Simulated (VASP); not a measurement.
# MgS (Niningerite) (Fm-3m) in VASP: further runs

One crystal, MgS (Niningerite), is run at these levels: PBE; tasks: elastic constants, constrained md.

Program: VASP 6.6.1. These are calculated values, not measurements. Logs are shortened: lines on timing, memory, paths and dates and some standing lists are left out, and cuts for length are marked.

**1. The crystal as given**

It takes space group Fm-3m (No. 225, cubic). The conventional cell has a = 5.203 Å, b = 5.203 Å, c = 5.203 Å, α = 90.00°, β = 90.00°, γ = 90.00°. S (site symmetry m-3m) is surrounded by 6 Mg at 2.60 Å. Mg (site symmetry m-3m) has 6 S at 2.60 Å as nearest neighbours.

**2. Elastic constants, PBE**

Input file INCAR:

```
SYSTEM = MgS
PREC = Accurate
ENCUT = 600
EDIFF = 1E-8
ISMEAR = 0
SIGMA = 0.01
LREAL = .False.
LASPH = .True.
NELM = 60
ALGO = Normal
ISIF = 3
LWAVE = .False.
LCHARG = .False.
GGA = PE
IBRION = 6
NFREE = 2
POTIM = 0.015
NSW = 1
```

Input file KPOINTS:

```
Automatic mesh
0
Gamma
  7 7 7
  0 0 0
```

Input file POSCAR:

```
MgS
1.0
    0.0000000000      2.6016500000      2.6016500000
    2.6016500000      0.0000000000      2.6016500000
    2.6016500000      2.6016500000      0.0000000000
S Mg
1 1
Direct
    0.5000000000      0.5000000000      0.5000000000
    0.0000000000      0.0000000000      0.0000000000
```

Potentials or basis: VASP PAW PBE potentials, release 64 (S, Mg).

Command:

```console
$ cat potpaw_PBE.64/S/POTCAR potpaw_PBE.64/Mg/POTCAR > POTCAR
$ mpirun -np 1 vasp_std > vasp.out
```

OUTCAR:

```text
SYSTEM = MgS
   PREC = Accurate
   ENCUT = 600
   EDIFF = 1E-8
   ISMEAR = 0
   LREAL = .False.
   LASPH = .True.
   NELM = 60
   ISIF = 3
   GGA = PE
   IBRION = 6
   NFREE = 2
   POTIM = 0.015
   NSW = 1

 ion  position               nearest neighbor table
   1  0.500  0.500  0.500-   2 2.60   2 2.60   2 2.60   2 2.60   2 2.60   2 2.60
   2  0.000  0.000  0.000-   1 2.60   1 2.60   1 2.60   1 2.60   1 2.60   1 2.60

  LATTYP: Found a face centered cubic cell.
 ALAT       =     5.2033000000

  Lattice vectors:

 A1 = (   0.0000000000,   2.6016500000,   2.6016500000)
 A2 = (   2.6016500000,   0.0000000000,   2.6016500000)
 A3 = (   2.6016500000,   2.6016500000,   0.0000000000)

Analysis of symmetry for initial positions (statically):
[... 5 lines left out ...]
 face centered cubic supercell.

 Subroutine GETGRP returns: Found 48 space group operations
 (whereof 48 operations were pure point group operations)
 out of a pool of 48 trial point group operations.

The static configuration has the point symmetry O_h .

Analysis of symmetry for dynamics (positions and initial velocities):
[... 5 lines left out ...]
 face centered cubic supercell.

 Subroutine GETGRP returns: Found 48 space group operations
 (whereof 48 operations were pure point group operations)
 out of a pool of 48 trial point group operations.

The dynamic configuration has the point symmetry O_h .

 Subroutine INISYM returns: Found 48 space group operations
 (whereof 48 operations are pure point group operations),
 and found     1 'primitive' translations

----------------------------------------------------------------------------------------

                                     Primitive cell

  volume of cell :      35.2190

  direct lattice vectors                    reciprocal lattice vectors
     0.000000000  2.601650000  2.601650000    -0.192185728  0.192185728  0.192185728
     2.601650000  0.000000000  2.601650000     0.192185728 -0.192185728  0.192185728
     2.601650000  2.601650000  0.000000000     0.192185728  0.192185728 -0.192185728

  length of vectors
     3.679288715  3.679288715  3.679288715     0.332875446  0.332875446  0.332875446

  position of ions in fractional coordinates (direct lattice)
     0.500000000  0.500000000  0.500000000
     0.000000000  0.000000000  0.000000000

  ion indices of the primitive-cell ions
   primitive index   ion index
                 1           1
                 2           2

----------------------------------------------------------------------------------------

 KPOINTS: Automatic mesh

Automatic generation of k-mesh.
 Grid dimensions read from file:
 generate k-points for:    7    7    7

 Generating k-lattice:

  Cartesian coordinates                     Fractional coordinates (reciprocal lattice)
    -0.027455104  0.027455104  0.027455104     0.142857143  0.000000000  0.000000000
     0.027455104 -0.027455104  0.027455104     0.000000000  0.142857143  0.000000000
     0.027455104  0.027455104 -0.027455104     0.000000000  0.000000000  0.142857143

  Length of vectors
     0.047553635  0.047553635  0.047553635

  Shift w.r.t. Gamma in fractional coordinates (k-lattice)
     0.000000000  0.000000000  0.000000000

 Subroutine IBZKPT returns following result:
 ===========================================

 Found     20 irreducible k-points:

[... 85 lines left out ...]
  ---------------------------------------------------
  ext. energy  EPLUGINS =         0.00000000
  ---------------------------------------------------
  free energy    TOTEN  =        -8.50167696 eV

  energy without entropy =       -8.50167696  energy(sigma->0) =       -8.50167696

------------------------ aborting loop because EDIFF is reached ----------------------------------------

  FORCE on cell =-STRESS in cart. coord.  units (eV):
  Direction    XX          YY          ZZ          XY          YZ          ZX
  --------------------------------------------------------------------------------------
  -------------------------------------------------------------------------------------
  Total        0.1961790      0.1961790      0.1961790      0.0000000      0.0000000     -0.0000000
  in kB        8.9245549      8.9245549      8.9245549      0.0000000      0.0000000     -0.0000000
  external PRESSURE =       8.9245549 kB  Pullay stress =       0.0000000 kB
[... 89 lines left out ...]
  FREE ENERGIE OF THE ION-ELECTRON SYSTEM (eV)
  ---------------------------------------------------
  free  energy   TOTEN  =        -8.4948384821 eV

  energy  without entropy=       -8.4948384821  energy(sigma->0) =       -8.49483848

[... ionic steps 4 to 14 ...]

--------------------------------------- Ionic step       15  -------------------------------------------

 number of electron       7.9999999 magnetization

------------------------ aborting loop because EDIFF is reached ----------------------------------------
[... 67 lines left out ...]
--------------------------------------- Ionic step       17  -------------------------------------------

 number of electron       7.9999999 magnetization

 Free energy of the ion-electron system (eV)
  ---------------------------------------------------
  ext. energy  EPLUGINS =         0.00000000
  ---------------------------------------------------
  free energy    TOTEN  =        -8.50136270 eV

  energy without entropy =       -8.50136270  energy(sigma->0) =       -8.50136270

 E-fermi :   3.8236     XC(G=0):  -9.6880

 val. band max:        3.7254543227   @ k =   0.0000   0.0000   0.0000
 cond. band min:       6.7143161117   @ k =   0.4286   0.4286   0.0000
 fundamental gap:      2.9888617890
 Fermi energy:         3.8235758538

 k-point     1 :       0.0000    0.0000    0.0000
  band No.  band energies     occupation
      1      -8.9412      2.00000
      2       3.7251      2.00000
      3       3.7255      2.00000
      4       3.7255      2.00000
      5       7.4356      0.00000
      6      11.6795      0.00000
      7      11.6795      0.00000
      8      11.6799      0.00000
[... 243 lines left out ...]
 k-point    24 :       0.0000   -0.4286    0.1429
  band No.  band energies     occupation
      1      -7.5520      2.00000
      2      -0.8485      2.00000
      3       2.2231      2.00000
      4       2.9728      2.00000
      5       9.0229      0.00000
      6      10.0553      0.00000
      7      11.1921      0.00000
      8      13.9077      0.00000

 [... further k-points ...]
[... 5 lines left out ...]
  --------------------------------------------------------------------------------------
  -------------------------------------------------------------------------------------
  Total        0.2020897      0.1959384      0.1959384      0.0000000     -0.0000000      0.0000000
  in kB        9.1934440      8.9136087      8.9136087      0.0000000     -0.0000000      0.0000000
  external PRESSURE =       9.0068871 kB  Pullay stress =       0.0000000 kB
[... 17 lines left out ...]
  FREE ENERGIE OF THE ION-ELECTRON SYSTEM (eV)
  ---------------------------------------------------
  free  energy   TOTEN  =        -8.5013626955 eV

  energy  without entropy=       -8.5013626955  energy(sigma->0) =       -8.50136270

 INTERNAL STRAIN TENSORS FROM STRAINED CELLS
 ============================================

 INTERNAL STRAIN TENSOR FOR ION    1 for displacements in x,y,z  (eV/Angst):
          X           Y           Z          XY          YZ          ZX
  --------------------------------------------------------------------------------
  x    -0.00000    -0.00000    -0.00000    -0.00000     0.00000     0.00000
  y     0.00000     0.00000     0.00000     0.00000     0.00000     0.00000
  z     0.00000    -0.00000     0.00000    -0.00000    -0.00000    -0.00000

 INTERNAL STRAIN TENSORS FROM DISPLACED ATOMS
 ============================================

 INTERNAL STRAIN TENSOR FOR ION    1 for displacements in x,y,z  (eV/Angst):
          X           Y           Z          XY          YZ          ZX
  --------------------------------------------------------------------------------
  x     0.00000     0.00000     0.00000     0.00000     0.00000     0.00000
  y     0.00000     0.00000     0.00000     0.00000     0.00000     0.00000
  z     0.00000     0.00000     0.00000     0.00000     0.00000     0.00000

 INTERNAL STRAIN TENSOR FOR ION    2 for displacements in x,y,z  (eV/Angst):
          X           Y           Z          XY          YZ          ZX
  --------------------------------------------------------------------------------
  x     0.00000     0.00000     0.00000     0.00000     0.00000     0.00000
  y     0.00000     0.00000     0.00000     0.00000     0.00000     0.00000
  z     0.00000     0.00000     0.00000     0.00000     0.00000     0.00000

 Eigenvectors and eigenvalues of the dynamical matrix
 ----------------------------------------------------

   1 f  =    7.028417 THz    44.160845 2PiTHz  234.442747 cm-1    29.067183 meV
             X         Y         Z           dx          dy          dz
      2.601650  2.601650  2.601650     0.000000    0.656593    0.000000
      0.000000  0.000000  0.000000     0.000000   -0.754245    0.000000
[... 21 lines left out ...]
   6 f/i=    0.000333 THz     0.002090 2PiTHz    0.011098 cm-1     0.001376 meV
             X         Y         Z           dx          dy          dz
      2.601650  2.601650  2.601650     0.000000    0.000000    0.754245
      0.000000  0.000000  0.000000     0.000000    0.000000    0.656593

--------------------------------------------------------------------------------------------------------

 ELASTIC MODULI CONTR FROM IONIC RELAXATION (kBar)
 Direction    XX          YY          ZZ          XY          YZ          ZX
 --------------------------------------------------------------------------------
 XX           0.0000      0.0000      0.0000      0.0000      0.0000      0.0000
 YY           0.0000      0.0000      0.0000      0.0000      0.0000      0.0000
 ZZ           0.0000      0.0000      0.0000      0.0000      0.0000      0.0000
 XY           0.0000      0.0000      0.0000      0.0000      0.0000      0.0000
 YZ           0.0000      0.0000      0.0000      0.0000      0.0000      0.0000
 ZX           0.0000      0.0000      0.0000      0.0000      0.0000      0.0000
 --------------------------------------------------------------------------------

 TOTAL ELASTIC MODULI (kBar)
 Direction    XX          YY          ZZ          XY          YZ          ZX
 --------------------------------------------------------------------------------
 XX        1481.2601    424.4418    424.4418     -0.0000      0.0000      0.0000
 YY         424.4418   1481.2601    424.4418      0.0000     -0.0000      0.0000
 ZZ         424.4418    424.4418   1481.2601      0.0000      0.0000     -0.0000
 XY          -0.0000      0.0000      0.0000    549.8380      0.0000      0.0000
 YZ           0.0000     -0.0000      0.0000      0.0000    549.8380      0.0000
 ZX           0.0000      0.0000     -0.0000      0.0000      0.0000    549.8380
 --------------------------------------------------------------------------------
```

Wall time 4.3 min (1 thread of Intel Xeon Platinum 8488C (Sapphire Rapids), shared host); peak memory 0.23 GiB.

Results:

* Elastic constants C11, C12, C44: 149, 43, 55 GPa
* Voigt bulk modulus: 79 GPa
* Highest phonon frequency at Γ, LO-TO splitting left out: 234 cm⁻¹

Phonon frequencies in cm⁻¹ (negative: imaginary):
```tsv
q point	frequencies
(0.000, 0.000, 0.000)	0 0 0 234 234 234
```

Elastic tensor in Voigt notation (GPa, in the Cartesian axes of the cell as first typed):
```
149  43  43   0   0   0
 43 149  43   0   0   0
 43  43 149   0   0   0
  0   0   0  55   0   0
  0   0   0   0  55   0
  0   0   0   0   0  55
```

Clamped-ion elastic tensor (GPa):
```
149  43  43   0   0   0
 43 149  43   0   0   0
 43  43 149   0   0   0
  0   0   0  55   0   0
  0   0   0   0  55   0
  0   0   0   0   0  55
```

Note on the elastic constants: the cell is under a pressure of 0.89 GPa, the mean of the first three numbers on the first "in kB" line of OUTCAR. With IBRION = 6, VASP's tables follow a convention in which the nine constants of the upper-left block (C11, C12, …, C33) lack the cell's pressure, while stability, moduli and sound speeds follow from the slopes of stress against strain, which include it. So 0.89 GPa was added to those nine, and the others, such as C44, are unchanged. That makes C11 149 GPa in place of 148, and the Voigt bulk modulus 79 GPa in place of 78. The table in the OUTCAR excerpt is as VASP printed it.

[end of part 1 of 3]
